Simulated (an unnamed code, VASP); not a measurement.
# The cost of calculations on ScSi17N24

The system is a supercell of composition ScSi17N24. A relaxation of the atoms at the HSE06 level (42 atoms, 1×1×1 shifted k mesh) took 17 s in the unnamed code, on one NVIDIA GB200 GPU and 8 threads of an Arm Neoverse V2.

Starting cell: 42 atoms, edges of 7.625, 7.625 and 8.731 Å, angles of 90°, 90° and 120°, 10.47 Å³ per atom. Relaxation of the atoms, computed with the unnamed code. Further output: populations and analysis of states. Settings: plane waves to 420 eV with PAW; a 1×1×1 shifted k mesh; spin-polarised; symmetry off. HSE06 took 17 s on one NVIDIA GB200 GPU and 8 threads of an Arm Neoverse V2. Result: gap 1.45 eV, net moment 1.00 μB.

At one k point in this cell, the results of HSE06 may be off.

Cell: 42 atoms, edges of 7.625, 7.625 and 8.731 Å, angles of 90°, 90° and 120°, 10.47 Å³ per atom. Its atoms' positions may differ from those above. Single point with forces, stress and populations, computed with VASP 6.6.1. Settings: plane waves to 520 eV with PAW (N, Sc_sv, Si); a 1×1×1 shifted k mesh; spin-polarised; symmetry off; PBEsol. Result: pressure 6.6 GPa, largest force 0.261 eV/Å.

A busy host probably lengthened the run of PBEsol.

The HSE06 run was launched with `dft run in.yaml --threads 8 --pin off --max-ram 118750MiB --runs-dir r --events-out ev --progress --plain --backend cuda --devices 0, --max-vram 170GiB`.

Each time is the wall time of a single run on a shared host, where other jobs can slow it. Other jobs may have used the GPU too. The times of the unnamed code are those of a development build of December 2026. With spin, its times can include a search for a lower state. Gaps lie between the cell's highest filled and lowest empty level on the k mesh. The 1×1×1 mesh is coarse, and a denser one would cost more. The results hold for the settings shown, and need not be converged.
